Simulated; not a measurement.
# How long does PBE0 take for C3H8BrNSi2?

C3H8BrNSi2 (SMILES N#CC[SiH2]C[SiH2]Br) has 15 atoms, and is taken here as neutral and with spin multiplicity 3, which need not be its ground state. A run at the PBE0/def2-SVPD level (233 basis functions) took 74 s, on 4 threads of an Arm Neoverse V1. Every run below took under five minutes.

Neighbour distances include: Si–Br 2.26 Å, Si–C 1.88 to 1.92 Å, C–N 1.17 Å, C–C 1.45 Å. Single point, computed with an electronic-structure code. Settings: def2-SVPD (233 functions); unrestricted. PBE0 took 74 s on 4 threads of an Arm Neoverse V1. Result: energy −3325.49145 hartree.

Another geometry was used too. Neighbour distances include: Si–Br 2.22 Å, Si–C 1.89 to 1.92 Å, C–N 1.14 Å, C–C 1.43 Å. Single point, computed with an electronic-structure code. Settings: def2-SVP (164 functions); unrestricted; no search from other starts. r²SCAN-D4 took 11 s on 4 threads of an Arm Neoverse V1. Result: energy −3326.04304 hartree.

The PBE0/def2-SVPD run was launched with `dft run input.yaml --threads 4 --pin off --max-ram 7830MiB --events-out events.jsonl --progress --plain --runs-dir runs`.

Each time is the wall time of a single run on a shared host, where other jobs can slow it. The times of the program are those of a development build of December 2026. Unless noted, its times include a search for a lower state from other starts. Results belong to these settings; their convergence is not shown here.
